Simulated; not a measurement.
# How long does HSE06 take for BeSi47C48H?

The system is a supercell of composition BeSi47C48H with a charge of +1 per cell. A run at the HSE06 level (97 atoms, 1×1×1 shifted k mesh) took 85 s, on 8 threads of an Intel Xeon 6975P-C (Granite Rapids), building on an earlier run. Every run below took under five minutes.

Cell: 97 atoms, edges of 10.718, 10.718 and 10.129 Å, angles of 90°, 90° and 120°, 10.39 Å³ per atom. Single points with forces, computed with an electronic-structure code. Settings: no spin polarisation. Each run used 8 threads of an Intel Xeon 6975P-C (Granite Rapids).

| Method | Basis | k mesh | Gap (eV) | Largest force (eV/Å) | Wall time | Notes |
| --- | --- | --- | --- | --- | --- | --- |
| PBE | PAW (an earlier set), 420 eV | 2×2×2 shifted | 0.04 | 0.179 | 21 s | started from an earlier run; also populations and analysis of states |
| r²SCAN | PAW (an earlier set), 500 eV | 1×1×1 shifted | 0.33 | 0.404 | 8.9 s |  |
| HSE06 | PAW (an earlier set), 420 eV | 1×1×1 shifted | – | 0.342 | 85 s | started from an earlier run; also populations and analysis of states |

No ratio to PBE is drawn for r²SCAN or HSE06, since the runs differ in settings. At one k point in this cell, the results of HSE06 may be off.

The HSE06 run was launched with `dft run input.yaml --threads 8 --pin off --max-ram 19783MiB --backend cpu --events-out ev --progress --plain --runs-dir out`.

Each time is the wall time of a single run on a shared host, where other jobs can slow it. The program was a development build of December 2026, and later builds may differ in speed. Gaps lie between the cell's highest filled and lowest empty level on the k mesh. The results hold for the settings shown, and need not be converged.
